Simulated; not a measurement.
# What r²SCAN and CCSD(T) cost for C7H7N

C7H7N (SMILES CC1=CCC=C1C#N) has 15 atoms, and is taken here as neutral and with spin multiplicity 1. A run at the CCSD(T)/def2-SVP level (147 basis functions) took 49 s, on 2 threads of an Intel Xeon at 2.7 GHz. Every run below took under a minute.

Neighbour distances: C–N 1.16 Å, C–C 1.35 to 1.50 Å, C–H 1.09 to 1.11 Å. Single points, computed with an electronic-structure code. Each one ran with 2 threads of an Intel Xeon at 2.7 GHz.

| Method | Basis | Energy (hartree) | Correlation energy (hartree) | Wall time | Notes |
| --- | --- | --- | --- | --- | --- |
| MP2 | def2-TZVPP (346 functions) | −324.98439 | −1.30268 | 19 s | 8 frozen orbitals |
| CCSD(T) | def2-SVP (147 functions) | −324.49977 | −1.17590 | 49 s | 8 frozen orbitals |

No cost ratio is given, since the runs differ in settings.

Another geometry was used too. Neighbour distances: C–N 1.15 Å, C–C 1.34 to 1.49 Å, C–H 1.07 to 1.09 Å. Single point, computed with an electronic-structure code. Settings: def2-SVP (147 functions); no search from other starts. r²SCAN-D4 took 2.8 s on 2 threads of an Intel Xeon at 2.7 GHz. Result: energy −325.23238 hartree, HOMO–LUMO gap 3.76 eV.

The CCSD(T)/def2-SVP run was launched with `dft run input.yaml --threads 2 --pin off --max-ram 5220MiB --events-out events.jsonl --progress --plain --runs-dir runs`.

Each time is the wall time of a single run on a host shared with other jobs, which makes it rough. The program was a development build of December 2026, and later builds may differ in speed. Unless noted, its times include a search for a lower state from other starts. The results hold for the settings shown, and need not be converged.
